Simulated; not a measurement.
# How long does r²SCAN take for BSiHCl2F2?

BSiHCl2F2 (SMILES F[Si](F)(Cl)BCl) has 7 atoms, and is taken here as neutral and with spin multiplicity 1. A run at the r²SCAN-D4/def2-SVP level (101 basis functions) took 1.7 s, on 1 thread of an Intel Xeon 6975P-C (Granite Rapids).

Neighbour distances include: Si–Cl 2.00 Å, Si–F 1.61 Å, B–Cl 1.68 Å, B–Si 1.96 Å. Single points, run with an electronic-structure code. Hardware for each run: 1 thread of an Intel Xeon 6975P-C (Granite Rapids).

| Method | Basis | Energy (hartree) | HOMO–LUMO gap (eV) | Wall time | Notes |
| --- | --- | --- | --- | --- | --- |
| r²SCAN-D4 | def2-SVP (101 functions) | −1434.48263 | 3.98 | 1.7 s | no search from other starts |
| HF | STO-3G (43 functions) | −1415.91772 | – | 0.26 s |  |

No ratio is drawn from the two times, since the runs differ in settings.

The r²SCAN-D4/def2-SVP run was launched with `dft run input.yaml --threads 1 --pin off --max-ram 2610MiB --events-out events.jsonl --progress --plain --runs-dir runs`.

Each time is the wall time of a single run on a shared host, where other jobs can slow it. The times of the program are those of a development build of December 2026. Unless noted, its times include a search for a lower state from other starts. Results belong to these settings; their convergence is not shown here.
